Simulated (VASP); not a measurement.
# What PBE and r²SCAN cost for ErAs

The system is a crystal of composition ErAs. A run at the r²SCAN level (2 atoms, 9×9×9 k mesh) finished in 26 min in VASP, with 1 MPI rank on an AMD EPYC (Zen 5).

Cell: 2 atoms, space group F-43m, edges of 4.585 Å, angles of 60°, 34.08 Å³ per atom. Single points with populations, computed with VASP 6.6.1. Settings: a 9×9×9 k mesh; spin-polarised.

| Method | Basis | Gap (eV) | Pressure (GPa) | Net moment (μB) | Wall time | Hardware |
| --- | --- | --- | --- | --- | --- | --- |
| LDA | PAW (As, Er), 600 eV | none | −2.9 | 2.97 | 5.3 min | 1 MPI rank, Intel Xeon |
| PBE | PAW (As, Er), 600 eV | 0.34 | 0.1 | 2.93 | 4.7 min | 1 MPI rank, Intel Xeon |
| r²SCAN | PAW (As, Er), 800 eV | 0.81 | −2.0 | 3.00 | 26 min | 1 MPI rank, AMD EPYC (Zen 5) |

No ratio to PBE is drawn for r²SCAN, since the runs differ in hardware and settings. The time of r²SCAN includes a first step with PBE, which took 6.7 min.

Each step of the r²SCAN run was launched with `mpirun -np 1 vasp_std > vasp.out`.

Each time is the wall time of a single run on a host shared with other jobs, which makes it rough. Gaps are read on the k mesh, which can miss the band edges. Some runs may not have reached the lowest state. The results hold for the settings shown, and need not be converged.
